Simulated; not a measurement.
# How long does PBE0 take for CrS2F2?

CrS2F2 has 5 atoms, and is taken here with a charge of +1 and with spin multiplicity 2. A run at the PBE0-D4/def2-TZVP level (181 basis functions) took 7.5 s, on 4 threads of an Arm Neoverse V1, building on an earlier run. Every run below took under a minute.

Neighbour distances: Cr–S 1.98 Å, Cr–F 1.69 Å. Single points, computed with an electronic-structure code. Settings: def2-TZVP (181 functions); unrestricted; no search from other starts; started from an earlier run. Each run used 4 threads of an Arm Neoverse V1.

| Method | Energy (hartree) | Wall time |
| --- | --- | --- |
| PBE-D4 | −2039.71762 | 4.3 s |
| r²SCAN-D4 | −2040.27691 | 12 s |
| PBE0-D4 | −2039.69055 | 7.5 s |

No ratio to PBE-D4 is drawn for r²SCAN-D4 or PBE0-D4, because of a start from an earlier run. ⟨S²⟩ of the unrestricted determinant reaches 1.37, against 0.75 for a pure spin state.

The PBE0-D4 run was launched with `dft run in.yaml --threads 4 --pin off --events-out ev --progress --plain --max-ram 3916MiB`.

Times are wall-clock times, each measured once on a host shared with other jobs, which makes it rough. The program was a development build of December 2026, and later builds may differ in speed. Results belong to these settings; their convergence is not shown here.
